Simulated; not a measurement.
# Timings for Ba8Zr3Sn5O24: PBE and HSE06

The system is a periodic cell of composition Ba8Zr3Sn5O24. A run at the HSE06 level (40 atoms, 1×1×1 k mesh) needed 60 s, on 7 threads of an Arm Neoverse V2. Every run below took under five minutes.

Cell: 40 atoms, space group P1, edges of 8.297 Å, angles of 90°, 14.28 Å³ per atom. Single points with forces, populations and analysis of states, run with an electronic-structure code. Settings: plane waves to 420 eV with PAW; a 1×1×1 k mesh; no spin polarisation. Hardware for each run: 7 threads of an Arm Neoverse V2.

| Method | Gap (eV) | Largest force (eV/Å) | Wall time |
| --- | --- | --- | --- |
| PBE | 2.86 | 1.731 | 4.2 s |
| HSE06 | 4.47 | 1.862 | 60 s |

At the same numerical settings on the same kind of machine, HSE06 took about 14 times as long as PBE. The gap is 1.61 eV wider with HSE06 than with PBE. The forces show that the atoms are well away from equilibrium.

The HSE06 run was launched with `dft run in.yaml --threads 7 --pin off --max-ram 13300MiB --runs-dir r --events-out ev --progress --plain`.

Times are wall-clock times, each measured once on a shared host, where other jobs can slow it. The program was a development build of December 2026, and later builds may differ in speed. Gaps are read on the k mesh, which can miss the band edges. The 1×1×1 mesh is coarse, and a denser one would cost more. The results hold for the settings shown, and need not be converged.
